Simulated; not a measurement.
# C3H11AlO2 at 11 levels of theory: results, times and hardware

C3H11AlO2 (SMILES C[OH+][Al-]([CH3])([CH3])[OH]) has 17 atoms, and is taken here as neutral and with spin multiplicity 1. A run at the CCSD(T)/def2-SVP level (143 basis functions) finished in 22 s, on 4 threads of an Arm Neoverse V2. Every run below took under a minute.

Neighbour distances include: Al–O 1.75 to 1.99 Å, Al–C 1.96 Å, C–O 1.43 Å, O–H 0.95 to 0.97 Å. Single points, run with an electronic-structure code. Hardware for each run: 4 threads of an Arm Neoverse V2.

| Method | Basis | Energy (hartree) | Correlation energy (hartree) | HOMO–LUMO gap (eV) | Dipole (D) | Wall time | Notes |
| --- | --- | --- | --- | --- | --- | --- | --- |
| LDA | def2-TZVPP (351 functions) | −510.73341 | – | 5.12 | – | 1.9 s |  |
| BLYP-D4 | def2-TZVPP (351 functions) | −513.95193 | – | 5.06 | – | 3.0 s |  |
| B97M-V | def2-TZVPP (351 functions) | −513.92826 | – | 5.69 | – | 15 s |  |
| r²SCAN-D4 | def2-TZVPP (351 functions) | −513.85656 | – | 6.03 | 3.09 | 7.0 s | also forces |
| CAM-B3LYP-D4 | def2-TZVPP (351 functions) | −513.92997 | – | 9.50 | – | 5.5 s |  |
| HSE06-D4 | def2-TZVPP (351 functions) | −513.58842 | – | 6.57 | – | 5.5 s |  |
| PBE0-D4 | def2-TZVPP (351 functions) | −513.61009 | – | 7.34 | – | 4.9 s |  |
| B2PLYP | def2-TZVPP (351 functions) | −513.69896 | – | – | – | 9.5 s | 10 frozen orbitals |
| MP2 | def2-TZVPP (351 functions) | −512.98128 | −1.11943 | – | – | 6.5 s | 10 frozen orbitals |
| RPA@PBE | def2-TZVPP (351 functions) | −513.63393 | −1.83625 | – | – | 10 s | 10 frozen orbitals |
| CCSD(T) | def2-SVP (143 functions) | −512.43693 | −0.98072 | – | – | 22 s | 10 frozen orbitals |

At the same numerical settings on the same kind of machine, B2PLYP/def2-TZVPP took about 5.0 times as long as LDA/def2-TZVPP, MP2/def2-TZVPP about 3.4 times and RPA@PBE/def2-TZVPP about 5.3 times. No ratio to LDA/def2-TZVPP is drawn for r²SCAN-D4/def2-TZVPP or CCSD(T)/def2-SVP, since the runs differ in settings.

The CCSD(T)/def2-SVP run was launched with `dft run in.yaml --threads 4 --pin off --events-out ev --progress --plain --max-ram 11315MiB`.

Each time is the wall time of a single run on a host shared with other jobs, which makes it rough. The program was a development build of December 2026, and later builds may differ in speed. Unless noted, its times include a search for a lower state from other starts. The results hold for the settings shown, and need not be converged.
